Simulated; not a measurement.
# ScGa15N16: results and run times by method

The system is a supercell of composition ScGa15N16. A run at the HSE06 level (32 atoms, 1×1×1 shifted k mesh) finished in 19 s, on 8 threads of an Intel Xeon 6975P-C (Granite Rapids), building on an earlier run. Every run below took under a minute.

Cell: 32 atoms, edges of 6.437, 6.437 and 10.487 Å, angles of 90°, 90° and 120°, 11.76 Å³ per atom. Single points with forces, computed with an electronic-structure code. Settings: a 1×1×1 shifted k mesh; no spin polarisation. Hardware for each run: 8 threads of an Intel Xeon 6975P-C (Granite Rapids).

| Method | Basis | Gap (eV) | Largest force (eV/Å) | Wall time | Notes |
| --- | --- | --- | --- | --- | --- |
| PBE | PAW (an earlier set), 550 eV | 4.52 | 0.006 | 2.7 s |  |
| r²SCAN | PAW (an earlier set), 500 eV | 5.02 | 0.183 | 2.7 s |  |
| HSE06 | PAW (an earlier set), 420 eV | 6.00 | 0.114 | 19 s | started from an earlier run; also populations and analysis of states |

No ratio to PBE is drawn for r²SCAN or HSE06, since the runs differ in settings. At one k point in this cell, the results of HSE06 may be off.

The HSE06 run was launched with `dft run input.yaml --threads 8 --pin off --max-ram 19783MiB --backend cpu --events-out ev --progress --plain --runs-dir out`.

Times are wall-clock times, each measured once on a shared host, where other jobs can slow it. The program was a development build of December 2026, and later builds may differ in speed. Gaps lie between the cell's highest filled and lowest empty level on the k mesh. The 1×1×1 mesh is coarse, and a denser one would cost more. Results belong to these settings; their convergence is not shown here.
